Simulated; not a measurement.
# The cost of calculations on VPbO3Cl

The system is a periodic cell of composition VPbO3Cl. A run at the r²SCAN level (24 atoms, 2×4×3 k mesh) needed 79 s, on 1 thread of an Intel Xeon Platinum 8488C (Sapphire Rapids). Every run below took under five minutes.

Cell: 24 atoms, space group Pnma, edges of 10.570, 5.359 and 7.312 Å, angles of 90°, 17.26 Å³ per atom. Single points with forces, stress, populations and field gradients, computed with an electronic-structure code. Settings: a 2×4×3 k mesh; no spin polarisation. Each one ran with 1 thread of an Intel Xeon Platinum 8488C (Sapphire Rapids).
- PBE (plane waves to 420 eV with PAW; also fields on a grid): 45 s; gap 2.09 eV, pressure −2.5 GPa, largest force 1.111 eV/Å
- r²SCAN (plane waves to 500 eV with PAW): 79 s; gap 2.34 eV, pressure −5.7 GPa, largest force 1.676 eV/Å

No ratio is drawn from the two times, since the runs differ in settings. The forces show that the atoms are well away from equilibrium.

The r²SCAN run was launched with `dft run input.yaml --threads 1 --pin off --max-ram 2560MiB --backend cpu --events-out ev --progress --plain --runs-dir out`.

Times are wall-clock times, each measured once on a host shared with other jobs, which makes it rough. The times of the program are those of a development build of December 2026. Gaps are read on the k mesh, which can miss the band edges. Results belong to these settings; their convergence is not shown here.
